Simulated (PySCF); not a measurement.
# C2H7F3OSi2: results and run times by method

C2H7F3OSi2 (SMILES O[SiH2]C([SiH3])C(F)(F)F) has 15 atoms, and is taken here as neutral and with spin multiplicity 1. An NMR calculation at the PBE0/pcSseg-1 level (185 basis functions) finished in 21 s in PySCF, on 1 thread of an Arm Neoverse V2. Every run below took under a minute.

Neighbour distances include: Si–O 1.67 Å, Si–C 1.89 to 1.91 Å, C–F 1.34 to 1.35 Å, C–C 1.50 Å. NMR calculations, run with PySCF 2.14.0 (with in-house routines). Settings: pcSseg-1 (185 functions); density fitting. Each run used 1 thread of an Arm Neoverse V2.
- KT3: 30 s; mean C shielding 108.5 ppm, mean H shielding 27.83 ppm, HOMO–LUMO gap 6.66 eV
- PBE0 (continuum solvent, dimethylsulfoxide): 21 s; mean C shielding 109.2 ppm, mean H shielding 27.48 ppm, HOMO–LUMO gap 9.07 eV

No cost ratio is given, since the runs differ in settings.

Times are wall-clock times, each measured once on a shared host, where other jobs can slow it. Results belong to these settings; their convergence is not shown here.
